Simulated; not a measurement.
# What HF and r²SCAN cost for C2H6F2Sn

C2H6F2Sn has 11 atoms, and is taken here as neutral and with spin multiplicity 1. A run at the r²SCAN-D4/def2-SVP level (112 basis functions) needed 0.99 s, on 2 threads of an Intel Xeon 6975P-C (Granite Rapids). Every run below took under ten seconds.

Neighbour distances include: Sn–C 2.32 Å, C–F 1.41 Å, C–C 1.52 Å, Sn–H 1.87 Å. No bond of normal length joins C2H5FSn and HF, which come within 1.77 Å. Single points, run with an electronic-structure code. Each run used 2 threads of an Intel Xeon 6975P-C (Granite Rapids).

| Method | Basis | Energy (hartree) | HOMO–LUMO gap (eV) | Wall time | Notes |
| --- | --- | --- | --- | --- | --- |
| r²SCAN-D4 | def2-SVP (112 functions) | −493.47932 | 1.91 | 0.99 s | no search from other starts; core potential |
| HF | STO-3G (53 functions) | −6237.55396 | – | 0.30 s |  |

No ratio is drawn from the two times, since the runs differ in settings.

The r²SCAN-D4/def2-SVP run was launched with `dft run input.yaml --threads 2 --pin off --max-ram 4350MiB --events-out events.jsonl --progress --plain --runs-dir runs`.

Times are wall-clock times, each measured once on a host shared with other jobs, which makes it rough. The times of the program are those of a development build of December 2026. Unless noted, its times include a search for a lower state from other starts. Results belong to these settings; their convergence is not shown here.
